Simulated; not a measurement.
The cost of calculations on CN2S2

CN2S2 (SMILES N#N.S=C=S) has 5 atoms, and is taken here as neutral and with spin multiplicity 1. A run at the CCSD(T)/def2-TZVPPD level (213 basis functions) finished in 29 s, on 4 threads of an Intel Xeon Platinum 8488C (Sapphire Rapids). Every run below took under a minute.

Neighbour distances: C–S 1.55 Å, N–N 1.09 Å. No bond of normal length joins N2 and CS2, which come within 3.55 Å. Single points, computed with an electronic-structure code. Hardware for each run: 4 threads of an Intel Xeon Platinum 8488C (Sapphire Rapids).

Method     Basis                        Energy (hartree)  Correlation energy (hartree)  HOMO–LUMO gap (eV)  Wall time  Notes
PBE-D4     def2-TZVPPD (213 functions)  −943.61133        –                             –                   0.95 s
revPBE-D4  def2-TZVPPD (213 functions)  −943.94802        –                             –                   1.1 s
B97M-V     def2-TZVPPD (213 functions)  −943.89013        –                             –                   2.6 s
r²SCAN-D4  def2-TZVPPD (213 functions)  −943.97510        –                             –                   1.7 s
HF         STO-3G (33 functions)        −931.21648        –                             –                   0.10 s
B3LYP-D4   def2-TZVPPD (213 functions)  −944.14693        –                             –                   1.4 s
PBE0-D4    def2-TZVPPD (213 functions)  −943.65705        –                             5.80                1.4 s
ωB97M-V    def2-TZVPPD (213 functions)  −944.03059        –                             –                   3.4 s
B2PLYP     def2-TZVPPD (213 functions)  −943.75855        –                             –                   2.4 s      13 frozen orbitals
MP2        def2-QZVPPD (347 functions)  −942.90602        −0.93046                      –                   6.5 s      13 frozen orbitals
CCSD(T)    def2-TZVPPD (213 functions)  −942.88281        −0.93405                      –                   29 s       13 frozen orbitals

With matching settings and hardware, ωB97M-V/def2-TZVPPD took about 3.2 times as long as revPBE-D4/def2-TZVPPD, B2PLYP/def2-TZVPPD about 2.2 times and CCSD(T)/def2-TZVPPD about 28 times. No ratio to revPBE-D4/def2-TZVPPD is drawn for MP2/def2-QZVPPD, since the runs differ in settings.

The CCSD(T)/def2-TZVPPD run was launched with:
    dft run in.yaml --threads 4 --pin off --events-out ev --progress --plain --max-ram 9574MiB

Each time is the wall time of a single run on a shared host, where other jobs can slow it. The program was a development build of December 2026, and later builds may differ in speed. Unless noted, its times include a search for a lower state from other starts. The results hold for the settings shown, and need not be converged.
